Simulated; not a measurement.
# BSiHO at 12 levels of theory: results, times and hardware

BSiHO has 4 atoms, and is taken here as neutral and with spin multiplicity 1. A run at the CCSDT(Q)/cc-pVDZ level (51 basis functions) took 40 s, on 1 thread of an Arm Neoverse V2. Every run below took under a minute.

Neighbour distances: B–Si 1.90 Å, B–O 1.31 Å, O–H 0.97 Å. Single points, run with an electronic-structure code.

| Method | Basis | Energy (hartree) | Correlation energy (hartree) | Dipole (D) | Wall time | Hardware | Notes |
| --- | --- | --- | --- | --- | --- | --- | --- |
| PBE | cc-pVDZ (51 functions) | −389.83368 | – | – | 6.0 s | 1 thread, Arm Neoverse V2 | unrestricted |
| B97M-V | cc-pVDZ (51 functions) | −390.01628 | – | – | 25 s | 1 thread, Arm Neoverse V2 | unrestricted |
| r²SCAN | cc-pVDZ (51 functions) | −390.02187 | – | 3.51 | 20 s | 1 thread, Arm Neoverse V2 | unrestricted; also forces |
| HF | cc-pVDZ (51 functions) | −389.01400 | – | – | 2.3 s | 1 thread, Arm Neoverse V2 | unrestricted |
| B3LYP | cc-pVDZ (51 functions) | −390.12129 | – | – | 5.5 s | 1 thread, Arm Neoverse V2 | unrestricted |
| ωB97M-V | cc-pVDZ (51 functions) | −390.04586 | – | 3.30 | 36 s | 1 thread, Arm Neoverse V2 | unrestricted; also forces |
| ωB97X-V | cc-pVDZ (51 functions) | −390.01008 | – | – | 24 s | 1 thread, Arm Neoverse V2 | unrestricted |
| B2PLYP | cc-pVDZ (51 functions) | −389.88069 | – | – | 11 s | 1 thread, Arm Neoverse V2 | 7 frozen orbitals; unrestricted |
| RPA@PBE | cc-pVDZ (51 functions) | −389.51945 | −0.53184 | – | 10 s | 1 thread, Arm Neoverse V2 | 7 frozen orbitals; unrestricted |
| MRCISD+Q(8,8) | cc-pVDZ (51 functions) | −389.35764 | – | – | 28 s | 1 thread, Arm Neoverse V2 | frozen core |
| CCSD(T) | cc-pVDZ (51 functions) | −389.36006 | −0.37394 | – | 4.0 s | 1 thread, Arm Neoverse V2 | 7 frozen orbitals; also forces |
| CCSD(T) | def2-TZVPP (118 functions) | −389.48529 | −0.45763 | – | 20 s | 1 thread, AMD EPYC 7R13 (Zen 3) | 7 frozen orbitals |
| CCSDT(Q) | cc-pVDZ (51 functions) | −389.36330 | −0.37718 | – | 40 s | 1 thread, Arm Neoverse V2 | 7 frozen orbitals |

At the same numerical settings on the same kind of machine, CCSDT(Q)/cc-pVDZ took about 1.4 times as long as MRCISD+Q(8,8)/cc-pVDZ. No ratio to MRCISD+Q(8,8)/cc-pVDZ is drawn for CCSD(T)/cc-pVDZ or CCSD(T)/def2-TZVPP, since the runs differ in hardware or settings. ⟨S²⟩ of the unrestricted determinant reaches 1.02, against 0.00 for a pure spin state. CCSDT(Q)/cc-pVDZ lies 3.24 millihartree below CCSD(T)/cc-pVDZ.

The CCSDT(Q)/cc-pVDZ run was launched with `dft run in.yaml --threads 1 --pin off --events-out ev --progress --plain --max-ram 2393MiB`.

Each time is the wall time of a single run on a host shared with other jobs, which makes it rough. The program was a development build of December 2026, and later builds may differ in speed. Unless noted, its times include a search for a lower state from other starts. The results hold for the settings shown, and need not be converged.
